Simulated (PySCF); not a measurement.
# The cost of calculations on AsH3OF

AsH3OF has 6 atoms, and is taken here with a charge of −1 and with spin multiplicity 1. An NMR calculation at the PBE0/aug-pcSseg-2 level (252 basis functions) took 52 s in PySCF, on 1 thread of an Arm Neoverse N1. Every run below took under a minute.

Neighbour distances: As–F 2.00 Å, As–O 2.00 Å, As–H 1.52 Å, O–H 0.96 Å. TDDFT calculation with polarisability, run with PySCF 2.14.0 (with in-house routines). Settings: def2-TZVPD (161 functions); density fitting. CAM-B3LYP (6 singlets and 2 triplets) took 25 s on 1 thread of an Arm Neoverse N1. Result: lowest singlet excitation 4.67 eV, HOMO–LUMO gap 7.48 eV.

The geometry is the same as above. NMR calculation with field gradients and a triplet excitation, computed with PySCF 2.14.0 (with in-house routines). Settings: aug-pcSseg-2 (252 functions); density fitting. PBE0 took 52 s on 1 thread of an Arm Neoverse N1. Result: mean H shielding 27.87 ppm, HOMO–LUMO gap 4.31 eV.

Times are wall-clock times, each measured once on a host shared with other jobs, which makes it rough. Results belong to these settings; their convergence is not shown here.
